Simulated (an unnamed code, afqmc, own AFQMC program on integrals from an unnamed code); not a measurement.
# Ge2H6O at 15 levels of theory: results, times and hardware

Ge2H6O (SMILES [GeH3][O][GeH3]) has 9 atoms, and is taken here as neutral and with spin multiplicity 1. A run at the CCSD(T)/def2-TZVPP level (211 basis functions) took 2.1 min in the unnamed code, on 4 threads of an Arm Neoverse V1.

Neighbour distances: Ge–O 1.77 Å, Ge–H 1.53 to 1.54 Å. Single points, run with the unnamed code. Each one ran with 4 threads of an Arm Neoverse V1.

| Method | Basis | Energy (hartree) | Correlation energy (hartree) | HOMO–LUMO gap (eV) | Dipole (D) | Wall time | Notes |
| --- | --- | --- | --- | --- | --- | --- | --- |
| BLYP-D4 | def2-TZVPP (211 functions) | −4232.98726 | – | 5.61 | – | 1.8 s |  |
| revPBE-D4 | def2-TZVPP (211 functions) | −4232.55465 | – | 5.69 | – | 1.8 s |  |
| B97M-V | def2-TZVPP (211 functions) | −4232.09909 | – | 6.28 | – | 8.0 s |  |
| r²SCAN-D4 | def2-TZVPP (211 functions) | −4232.83454 | – | 6.26 | 0.81 | 4.6 s | also forces |
| HSE06-D4 | def2-TZVPP (211 functions) | −4232.27950 | – | 7.19 | – | 3.2 s |  |
| PBE0-D4 | def2-TZVPP (211 functions) | −4232.28295 | – | 7.97 | – | 2.9 s |  |
| r²SCANh-D4 | def2-TZVPP (211 functions) | −4232.81423 | – | 7.12 | – | 5.5 s |  |
| PBE-QIDH | def2-TZVPP (211 functions) | −4231.61977 | – | – | – | 4.9 s | 19 frozen orbitals |
| MP2 | def2-QZVPP (415 functions) | −4230.55406 | −1.31148 | – | – | 21 s | 19 frozen orbitals |
| RPA@PBE | def2-TZVPP (211 functions) | −4230.31241 | −1.23463 | – | – | 4.5 s | 19 frozen orbitals |
| CCSD(T) | def2-TZVPP (211 functions) | −4229.96901 | −0.81559 | – | – | 2.1 min | 19 frozen orbitals |

On like hardware and at like settings, PBE-QIDH/def2-TZVPP took about 2.7 times as long as BLYP-D4/def2-TZVPP, RPA@PBE/def2-TZVPP about 2.5 times and CCSD(T)/def2-TZVPP about 69 times. No ratio to BLYP-D4/def2-TZVPP is drawn for r²SCAN-D4/def2-TZVPP or MP2/def2-QZVPP, since the runs differ in settings.

Another geometry was used too. Neighbour distances: Ge–O 1.78 Å, Ge–H 1.54 Å. Single point, run with afqmc (an in-house AFQMC program). Settings: def2-TZVP (163 functions); 20 correlated electrons; integrals made beforehand; AFQMC/HF (phaseless, with the HF trial state; statistical error 1.34 millihartree) on one NVIDIA H100 GPU and 2 threads of an AMD EPYC 7R13 (Zen 3). Result: energy −4229.68918 hartree.

Neighbour distances: Ge–O 1.77 Å, Ge–H 1.53 to 1.54 Å. Single point, computed with the unnamed code. Settings: STO-3G (47 functions). CCSDT(Q) (19 frozen orbitals) took 7.2 s on 1 thread of an Arm Neoverse V1. Result: energy −4181.04046 hartree, correlation energy −0.16389 hartree.

Neighbour distances: Ge–O 1.78 Å, Ge–H 1.54 Å. Single points, run with the unnamed code.

| Method | Basis | Energy (hartree) | Correlation energy (hartree) | Wall time | Hardware | Notes |
| --- | --- | --- | --- | --- | --- | --- |
| PBE | def2-TZVP (163 functions) | −4232.16024 | – | 5.5 s | 1 thread, AMD EPYC 7R13 (Zen 3) | unrestricted |
| HF | def2-TZVP (163 functions) | −4229.15261 | – | 3.9 s | 1 × NVIDIA H100 + 1 thread, AMD EPYC 7R13 (Zen 3) | unrestricted |
| CCSD(T) | def2-TZVPP (211 functions) | −4229.70023 | −0.54655 | 5.0 s | 1 × NVIDIA H100 + 1 thread, AMD EPYC 7R13 (Zen 3) | 29 frozen orbitals |

No ratio to PBE/def2-TZVP is drawn for CCSD(T)/def2-TZVPP, since the runs differ in hardware and settings.

The CCSD(T)/def2-TZVPP (CPU) run was launched with `dft run in.yaml --threads 4 --pin off --events-out ev --progress --plain --max-ram 10444MiB`.

Times are wall-clock times, each measured once on a shared host, where other jobs can slow it. Other jobs may have used the GPU too. The unnamed code was a development build of December 2026, and later builds may differ in speed. Unless noted, its times include a search for a lower state from other starts. Results belong to these settings; their convergence is not shown here.
